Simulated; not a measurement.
# Timings for CH3BF3Ge: HF and r²SCAN

CH3BF3Ge has 9 atoms, and is taken here with a charge of +1 and with spin multiplicity 1. A run at the r²SCAN-D4/def2-SVP level (117 basis functions) finished in 1.1 s, on 2 threads of an Intel Xeon 6975P-C (Granite Rapids). Every run below took under ten seconds.

Neighbour distances: Ge–F 1.73 Å, B–F 1.36 Å, B–C 1.53 Å, C–H 1.09 Å. No bond of normal length joins CH3BF2 and GeF, which come within 2.41 Å. Single points, computed with an electronic-structure code. Each one ran with 2 threads of an Intel Xeon 6975P-C (Granite Rapids).

| Method | Basis | Energy (hartree) | Wall time | Notes |
| --- | --- | --- | --- | --- |
| r²SCAN-D4 | def2-SVP (117 functions) | −2440.45972 | 1.1 s | no search from other starts |
| HF | STO-3G (46 functions) | −2409.35141 | 0.20 s |  |

No ratio is drawn from the two times, since the runs differ in settings.

The r²SCAN-D4/def2-SVP run was launched with `dft run input.yaml --threads 2 --pin off --max-ram 5220MiB --events-out events.jsonl --progress --plain --runs-dir runs`.

Times are wall-clock times, each measured once on a host shared with other jobs, which makes it rough. The times of the program are those of a development build of December 2026. Unless noted, its times include a search for a lower state from other starts. The results hold for the settings shown, and need not be converged.
